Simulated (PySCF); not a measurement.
# C7H22GeOSi4: results and run times by method

C7H22GeOSi4 (SMILES C=C[SiH]1C[SiH]([SiH3])[CH2][GeH2][CH2][SiH](OC)C1) has 35 atoms, and is taken here as neutral and with spin multiplicity 1. An NMR calculation at the PBE0/6-31G* level (260 basis functions) finished in 2.1 min in PySCF, on 1 thread of an Arm Neoverse V1. Every run below took under five minutes.

Neighbour distances include: Ge–C 1.97 to 1.98 Å, Si–Si 2.32 Å, Si–O 1.62 Å, Si–C 1.89 to 1.91 Å. NMR calculation, run with PySCF 2.14.0 (with in-house routines). Settings: 6-31G* (260 functions); density fitting. PBE0 took 2.1 min on 1 thread of an Arm Neoverse V1. Result: mean C shielding 151.5 ppm, mean H shielding 29.38 ppm, HOMO–LUMO gap 7.41 eV.

Another geometry was used too. Neighbour distances include: Ge–C 1.97 to 1.98 Å, Si–Si 2.33 Å, Si–O 1.60 Å, Si–C 1.89 to 1.93 Å. Single point, run with PySCF 2.14.0 (with in-house routines). Settings: 6-31G* (260 functions); density fitting. BP86 took 2.0 min on 1 thread of an Arm Neoverse V1. Result: energy −3590.20021 hartree, HOMO–LUMO gap 5.07 eV, dipole 1.80 D.

Each time is the wall time of a single run on a host shared with other jobs, which makes it rough. The results hold for the settings shown, and need not be converged.
